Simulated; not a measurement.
# The cost of calculations on C10H24Sn

C10H24Sn has 35 atoms, and is taken here with a charge of −1 and with spin multiplicity 2. A run at the PBE0-D4/def2-SVP level (286 basis functions) finished in 66 s, on 4 threads of an Arm Neoverse V1.

Neighbour distances: Sn–C 2.18 to 2.21 Å, C–C 1.53 Å, C–H 1.10 to 1.11 Å. Single points, computed with an electronic-structure code. Settings: def2-SVP (286 functions); unrestricted; no search from other starts; core potential. Hardware for each run: 4 threads of an Arm Neoverse V1.

| Method | Energy (hartree) | Wall time | Notes |
| --- | --- | --- | --- |
| LDA | −605.31820 | 8.5 s | started from an earlier run |
| PBE-D4 | −608.89181 | 16 s | started from an earlier run |
| PBE0-D4 | −608.97956 | 66 s |  |

No ratio to PBE-D4 is drawn for PBE0-D4, since the runs differ in settings. The highest filled level lies above zero in at least one run, where the extra charge is then held only by the finite basis.

The PBE0-D4 run was launched with `dft run in.yaml --threads 4 --pin off --events-out ev --progress --plain --max-ram 6963MiB`.

Times are wall-clock times, each measured once on a shared host, where other jobs can slow it. The program was a development build of December 2026, and later builds may differ in speed. The results hold for the settings shown, and need not be converged.
